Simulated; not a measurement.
C5H12Cd at 9 levels of theory: results, times and hardware

C5H12Cd has 18 atoms, and is taken here as neutral and with spin multiplicity 1. A run at the RPA@PBE/def2-TZVP level (267 basis functions) needed 4.1 s, on 4 threads of an AMD EPYC 9R45 (Zen 5), building on an earlier run.

Neighbour distances: Cd–C 2.12 to 2.13 Å, C–C 1.52 to 1.53 Å, C–H 1.10 to 1.11 Å. Single points, run with an electronic-structure code. Settings: no search from other starts. Hardware for each run: 4 threads of an AMD EPYC 9R45 (Zen 5).

Method        Basis                      Energy (hartree)  Correlation energy (hartree)  HOMO–LUMO gap (eV)  Dipole (D)  Wall time  Notes
PBE-D4        def2-TZVP (267 functions)  −365.30004        –                             4.68                0.09        1.6 s      core potential; started from an earlier run; also forces
r²SCAN-D4     def2-TZVP (267 functions)  −365.50365        –                             5.18                –           2.1 s      core potential; started from an earlier run
HF            STO-3G (64 functions)      −5605.64889       –                             15.80               –           0.30 s
CAM-B3LYP-D4  def2-TZVP (267 functions)  −365.42858        –                             8.40                –           2.1 s      core potential; started from an earlier run
PBE0-D4       def2-TZVP (267 functions)  −365.32621        –                             6.42                –           1.9 s      core potential; started from an earlier run
ωB97X-V       def2-TZVP (267 functions)  −365.48764        –                             10.29               –           4.9 s      core potential; started from an earlier run
B2PLYP        def2-TZVP (267 functions)  −365.21977        –                             –                   –           3.5 s      5 frozen orbitals; core potential; started from an earlier run
MP2           def2-TZVP (267 functions)  −364.60964        −1.38768                      –                   –           2.2 s      5 frozen orbitals; core potential; started from an earlier run
RPA@PBE       def2-TZVP (267 functions)  −365.29147        −2.13606                      –                   –           4.1 s      5 frozen orbitals; core potential; started from an earlier run

No ratio to PBE-D4/def2-TZVP is drawn for the higher levels, since the runs differ in settings.

The RPA@PBE/def2-TZVP run was launched with:
    dft run in.yaml --threads 4 --pin off --events-out ev --progress --plain --max-ram 4787MiB

Each time is the wall time of a single run on a shared host, where other jobs can slow it. The times of the program are those of a development build of December 2026. Results belong to these settings; their convergence is not shown here.
